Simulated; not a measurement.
# The cost of calculations on CH7Ga

CH7Ga has 9 atoms, and is taken here as neutral and with spin multiplicity 1. A geometry optimisation at the B3LYP/def2-mTZVP level (76 basis functions) finished in 39 s, on 1 thread of an Arm Neoverse V1.

Neighbour distances at the start: Ga–C 1.98 Å, Ga–H 1.58 Å, C–H 1.09 to 1.10 Å, H–H 0.71 Å. No bond of normal length joins CH5Ga and H2, which come within 2.28 Å. Geometry optimisation, computed with an electronic-structure code. Settings: def2-mTZVP (76 functions). B3LYP took 39 s on 1 thread of an Arm Neoverse V1. Result: energy −1967.18781 hartree, dipole 0.69 D.

Neighbour distances at the start: Ga–C 1.98 Å, Ga–H 1.59 Å, C–H 1.11 Å, H–H 0.72 Å. No bond of normal length joins CH5Ga and H2, which come within 2.28 Å. Geometry optimisation, run with an electronic-structure code. Settings: def2-SVP (81 functions). PBE took 21 s on 1 thread of an Arm Neoverse V1. Result: energy −1966.46901 hartree, dipole 1.06 D.

The B3LYP/def2-mTZVP run was launched with `dft run input.yaml --threads 1 --pin off --max-ram 2048MiB --backend cpu --events-out ev --progress --plain --runs-dir out`.

Times are wall-clock times, each measured once on a host shared with other jobs, which makes it rough. The times of the program are those of a development build of December 2026. Unless noted, its times include a search for a lower state from other starts. The results hold for the settings shown, and need not be converged.
